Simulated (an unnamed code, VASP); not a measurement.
# What PBE and HSE06 cost for MoS2

The system is a crystal of composition MoS2. A run at the HSE06 level (6 atoms, 4×4×4 k mesh) took 22 s in the unnamed code, on 4 threads of an Arm Neoverse V2.

Cell: 6 atoms, space group I4_1/amd, edges of 5.742 Å, angles of 130.9°, 130.9° and 71.9°, 17.61 Å³ per atom. Single points with forces and stress, run with the unnamed code. Settings: no spin polarisation.

| Method | Basis | k mesh | Gap (eV) | Pressure (GPa) | Largest force (eV/Å) | Wall time | Hardware | Notes |
| --- | --- | --- | --- | --- | --- | --- | --- | --- |
| PBE | PAW, 420 eV | 6×6×6 | none | 1.0 | 0.165 | 1.6 s | 4 threads, Arm Neoverse V2 |  |
| r²SCAN | PAW, 500 eV | 8×8×8 | none | 0.0 | 0.000 | 10 s | 2 threads, AMD EPYC 7R13 (Zen 3) | also bands on a path |
| HSE06 | PAW, 420 eV | 4×4×4 | none | −3.9 | 0.027 | 22 s | 4 threads, Arm Neoverse V2 |  |

No ratio to PBE is drawn for r²SCAN or HSE06, since the runs differ in hardware or settings.

Starting cell: 6 atoms, space group I4_1/amd, edges of 5.513 Å, angles of 129.3°, 129.3° and 74.5°, 16.30 Å³ per atom. Relaxation of cell and atoms, run with VASP 6.6.1. Settings: plane waves to 550 eV with PAW (Mo_sv, S); an 8×8×8 k mesh; no spin polarisation; r²SCAN+rVV10. Result: relaxed volume 17.25 Å³/atom, no gap.

r²SCAN+rVV10 includes a first relaxation with PBE.

The HSE06 run was launched with `dft run input.yaml --threads 4 --pin off --max-ram 4608MiB --backend cpu --events-out ev --progress --plain --runs-dir out`.

Each time is the wall time of a single run on a host shared with other jobs, which makes it rough. The times of the unnamed code are those of a development build of December 2026. The 4×4×4 mesh is coarse, and a denser one would cost more. Results belong to these settings; their convergence is not shown here.
